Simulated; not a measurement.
# What HF and r²SCAN cost for CHF3Si2

CHF3Si2 (SMILES F[SiH+][C]=[Si](F)F) has 7 atoms, and is taken here with a charge of +1 and with spin multiplicity 2. A run at the r²SCAN-D4/def2-SVP level (97 basis functions) finished in 2.8 s, on 2 threads of an Intel Xeon Platinum 8259CL (Cascade Lake).

Neighbour distances: Si–F 1.56 to 1.58 Å, Si–C 1.76 to 1.78 Å, Si–H 1.44 Å. Single points, run with an electronic-structure code. Settings: unrestricted. Each one ran with 2 threads of an Intel Xeon Platinum 8259CL (Cascade Lake).
- r²SCAN-D4 (def2-SVP, 97 functions; no search from other starts): 2.8 s; energy −916.32111 hartree
- HF (STO-3G, 39 functions): 1.2 s; energy −903.04140 hartree

No ratio is drawn from the two times, since the runs differ in settings. ⟨S²⟩ of the unrestricted determinant reaches 0.91, against 0.75 for a pure spin state.

The r²SCAN-D4/def2-SVP run was launched with `dft run input.yaml --threads 2 --pin off --max-ram 4350MiB --events-out events.jsonl --progress --plain --runs-dir runs`.

Each time is the wall time of a single run on a host shared with other jobs, which makes it rough. The times of the program are those of a development build of December 2026. Unless noted, its times include a search for a lower state from other starts. The results hold for the settings shown, and need not be converged.
